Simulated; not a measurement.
# What PBE and CCSDT(Q) cost for BH3Br

BH3Br has 5 atoms, and is taken here as neutral and with spin multiplicity 2. A run at the CCSDT(Q)/cc-pVDZ level (56 basis functions) took 29 s, on 1 thread of an Intel Xeon 6975P-C (Granite Rapids). Every run below took under a minute.

Neighbour distances: B–H 1.19 Å. No bond of normal length joins BH3 and Br, which come within 2.34 Å. The geometry need not be a minimum. Single points, run with an electronic-structure code. Hardware for each run: 1 thread of an Intel Xeon 6975P-C (Granite Rapids).

| Method | Basis | Energy (hartree) | Correlation energy (hartree) | Wall time | Notes |
| --- | --- | --- | --- | --- | --- |
| PBE | cc-pVDZ (56 functions) | −2600.23884 | – | 3.5 s | unrestricted |
| revPBE | cc-pVDZ (56 functions) | −2600.45595 | – | 3.3 s | unrestricted |
| r²SCAN | cc-pVDZ (56 functions) | −2600.64465 | – | 9.0 s | unrestricted |
| HF | cc-pVDZ (56 functions) | −2598.75370 | – | 1.7 s | unrestricted |
| B3LYP | cc-pVDZ (56 functions) | −2600.72491 | – | 2.0 s | unrestricted |
| PBE0 | cc-pVDZ (56 functions) | −2600.34290 | – | 1.9 s | unrestricted |
| ωB97M-V | cc-pVDZ (56 functions) | −2600.51076 | – | 6.0 s | unrestricted |
| B2PLYP | cc-pVDZ (56 functions) | −2600.21568 | – | 2.5 s | 15 frozen orbitals; unrestricted |
| MP2 | def2-SVP (61 functions) | −2623.44226 | −0.30641 | 3.5 s | 10 frozen orbitals; restricted open-shell; scalar-relativistic |
| RPA@PBE | cc-pVDZ (56 functions) | −2599.10744 | −0.37782 | 4.3 s | 15 frozen orbitals; unrestricted |
| SC-NEVPT2(3,3) | cc-pVDZ (56 functions) | −2598.94230 | – | 3.9 s | frozen core; restricted open-shell |
| CCSD(T) | cc-pVDZ (56 functions) | −2598.98257 | −0.22887 | 6.0 s | 15 frozen orbitals; unrestricted |
| CCSDT(Q) | cc-pVDZ (56 functions) | −2598.98332 | −0.22962 | 29 s | 15 frozen orbitals; unrestricted |

No ratio to PBE/cc-pVDZ is drawn for the higher levels, because of different settings or searches for a lower state. CCSDT(Q)/cc-pVDZ lies 0.75 millihartree below CCSD(T)/cc-pVDZ.

The CCSDT(Q)/cc-pVDZ run was launched with `dft run in.yaml --threads 1 --pin off --events-out ev --progress --plain --max-ram 2393MiB`.

Each time is the wall time of a single run on a host shared with other jobs, which makes it rough. The times of the program are those of a development build of December 2026. Unless noted, its times include a search for a lower state from other starts. Results belong to these settings; their convergence is not shown here.
